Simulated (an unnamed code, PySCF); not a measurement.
# How long does PBE0 take for C6H9PS?

C6H9PS (SMILES C=CC1=C[PH](=S)CC1) has 17 atoms, and is taken here as neutral and with spin multiplicity 1. An NMR calculation at the PBE0/pcSseg-1 level (195 basis functions) needed 38 s in PySCF, on 1 thread of an Arm Neoverse V1.

Neighbour distances include: P–S 1.93 Å, C–P 1.80 to 1.85 Å, C–C 1.33 to 1.53 Å, P–H 1.40 Å. Single points, run with the unnamed code. Hardware for each run: 4 threads of an Arm Neoverse V1.
- r²SCAN-D4 (def2-SVP, 165 functions; no search from other starts): energy −972.99192 hartree
- HF (STO-3G, 57 functions): energy −959.64847 hartree

Neighbour distances include: P–S 1.93 Å, C–P 1.80 to 1.85 Å, C–C 1.33 to 1.53 Å, P–H 1.40 Å. NMR calculation with field gradients, computed with PySCF 2.14.0 (with in-house routines). Settings: pcSseg-1 (195 functions); density fitting. PBE0 took 38 s on 1 thread of an Arm Neoverse V1. Result: mean C shielding 80.6 ppm, mean H shielding 27.04 ppm, HOMO–LUMO gap 4.74 eV.

The r²SCAN-D4/def2-SVP run was launched with `dft run input.yaml --threads 4 --pin off --max-ram 7830MiB --events-out events.jsonl --progress --plain --runs-dir runs`.

Times are wall-clock times, each measured once on a host shared with other jobs, which makes it rough. The unnamed code was a development build of December 2026. Results belong to these settings; their convergence is not shown here.
